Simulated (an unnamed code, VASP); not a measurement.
# How long does r²SCAN take for CsSnI3?

The system is a crystal of composition CsSnI3. A relaxation of cell and atoms at the r²SCAN-D3(BJ) level (5 atoms, 3×3×3 k mesh) finished in 18 min in VASP, with 1 MPI rank on an Intel Xeon 6975P-C (Granite Rapids).

Starting cell: 5 atoms, space group R3m, edges of 6.121 Å, angles of 88.6°, 45.83 Å³ per atom. Relaxation of cell and atoms, run with VASP 6.6.1. Settings: plane waves to 600 eV with PAW (Cs_sv, I, Sn_d); a 3×3×3 k mesh; no spin polarisation. r²SCAN-D3(BJ) took 18 min with 1 MPI rank on an Intel Xeon 6975P-C (Granite Rapids). Result: relaxed volume 46.13 Å³/atom, gap 3.28 eV.

The time of r²SCAN-D3(BJ) includes a first step with PBE, which took 21 s. A busy host probably lengthened the run of r²SCAN-D3(BJ).

Starting cell: 5 atoms, space group R3m, edges of 7.582 Å, angles of 88°, 87.01 Å³ per atom. Relaxation of cell and atoms, run with the unnamed code. Settings: plane waves to 420 eV with PAW; a 3×3×3 k mesh; no spin polarisation. PBE result: relaxed volume 88.14 Å³/atom, gap 3.35 eV.

Each step of the r²SCAN-D3(BJ) run was launched with `mpirun -np 1 vasp_std > vasp.out`.

Times are wall-clock times, each measured once on a shared host, where other jobs can slow it. The unnamed code was a development build of December 2026. Gaps are read on the k mesh, which can miss the band edges. Results belong to these settings; their convergence is not shown here.
